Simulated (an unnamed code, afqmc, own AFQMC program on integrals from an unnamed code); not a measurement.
# C2H6Cl2O2Ti: results and run times by method

C2H6Cl2O2Ti has 13 atoms, and is taken here as neutral and with spin multiplicity 1. A run at the CCSD(T)/def2-TZVPP level (356 basis functions) needed 28 s in the unnamed code, on one NVIDIA H100 GPU and 1 thread of an AMD EPYC 7R13 (Zen 3).

Neighbour distances: Ti–Cl 2.21 Å, Ti–O 1.73 Å, C–O 1.39 Å, C–H 1.10 Å. Single points, run with the unnamed code. Each run used one NVIDIA H100 GPU and 1 thread of an AMD EPYC 7R13 (Zen 3).

| Method | Basis | Energy (hartree) | Correlation energy (hartree) | Wall time | Notes |
| --- | --- | --- | --- | --- | --- |
| PBE | def2-TZVP (279 functions) | −1999.65393 | – | 8.5 s | unrestricted |
| r²SCAN | def2-TZVP (279 functions) | −2000.30557 | – | 9.5 s | unrestricted |
| HF | def2-SVP (153 functions) | −1995.99942 | – | 5.5 s | unrestricted |
| B3LYP | def2-TZVP (279 functions) | −2000.55701 | – | 11 s | unrestricted |
| PBE0 | def2-TZVP (279 functions) | −1999.73521 | – | 11 s | unrestricted |
| ωB97M-V | def2-TZVP (279 functions) | −2000.29644 | – | 17 s | unrestricted |
| B2PLYP | def2-TZVP (279 functions) | −1999.81830 | – | 15 s | 23 frozen orbitals; unrestricted |
| MP2 | def2-QZVPP (641 functions) | −1998.23494 | −1.47415 | 10 s | 23 frozen orbitals |
| CCSD(T) | def2-TZVPP (356 functions) | −1998.18580 | −1.47637 | 28 s | 23 frozen orbitals |

No ratio to PBE/def2-TZVP is drawn for the higher levels, because of different settings or searches for a lower state.

The geometry is the same as above. Single point, run with afqmc (an in-house AFQMC program). Settings: def2-SVP (153 functions); 44 correlated electrons; integrals made beforehand. AFQMC/HF (phaseless, with the HF trial state; statistical error 3.99 millihartree) result: energy −1997.17961 hartree.

The CCSD(T)/def2-TZVPP run was launched with `dft run in.yaml --threads 1 --pin off --events-out ev --progress --plain --max-ram 16896MiB --backend cuda --devices 0, --max-vram 18GiB`.

Times are wall-clock times, each measured once on a host shared with other jobs, which makes it rough. Other jobs may have used the GPU too. The times of the unnamed code are those of a development build of December 2026. Unless noted, its times include a search for a lower state from other starts. The results hold for the settings shown, and need not be converged.
